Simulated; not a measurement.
# Timings for C3H10HfO4: PBE, CCSD(T) and more

C3H10HfO4 has 18 atoms, and is taken here as neutral and with spin multiplicity 1. A run at the CCSD(T)/def2-SVP level (173 basis functions) finished in 69 s, on 8 threads of an AMD EPYC 7R43 (Zen 3). Every run below took under five minutes.

Neighbour distances include: Hf–O 1.93 Å, C–O 1.39 Å, C–C 1.52 Å, O–H 0.95 Å. Single points, run with an electronic-structure code. Settings: core potential. Each run used 8 threads of an AMD EPYC 7R43 (Zen 3).

| Method | Basis | Energy (hartree) | Dipole (D) | Wall time | Notes |
| --- | --- | --- | --- | --- | --- |
| LDA | def2-TZVPP | −466.32898 | 0.14 | 2.5 s | also forces |
| PBE-D4 | def2-TZVPP | −469.26312 | 0.17 | 3.6 s | also forces |
| B97M-V | def2-TZVPP | −469.63527 | 0.24 | 11 s | also forces |
| r²SCAN-D4 | def2-TZVPP | −469.52624 | 0.17 | 5.7 s | also forces |
| B3LYP-D4 | def2-TZVPP | −469.76737 | 0.16 | 7.0 s | also forces |
| PBE0-D4 | def2-TZVPP | −469.24426 | 0.17 | 7.0 s | also forces |
| ωB97M-V | def2-TZVPP | −469.48497 | 0.20 | 13 s | also forces |
| B2PLYP | def2-TZVPP | −469.31463 | – | 10 s |  |
| MP2 | def2-TZVPP | −468.63878 | – | 6.3 s |  |
| CCSD(T) | def2-SVP (173 functions) | −467.80330 | – | 69 s |  |

On like hardware and at like settings, r²SCAN-D4/def2-TZVPP took about 1.6 times as long as PBE-D4/def2-TZVPP, and ωB97M-V/def2-TZVPP about 3.8 times. No ratio to PBE-D4/def2-TZVPP is drawn for B2PLYP/def2-TZVPP, MP2/def2-TZVPP or CCSD(T)/def2-SVP, since the runs differ in settings.

The CCSD(T)/def2-SVP run was launched with `dft run input.yaml --threads 8 --pin off --max-ram 18432MiB --backend cpu --events-out ev --progress --plain --runs-dir out`.

Times are wall-clock times, each measured once on a shared host, where other jobs can slow it. The times of the program are those of a development build of December 2026. Unless noted, its times include a search for a lower state from other starts. Results belong to these settings; their convergence is not shown here.
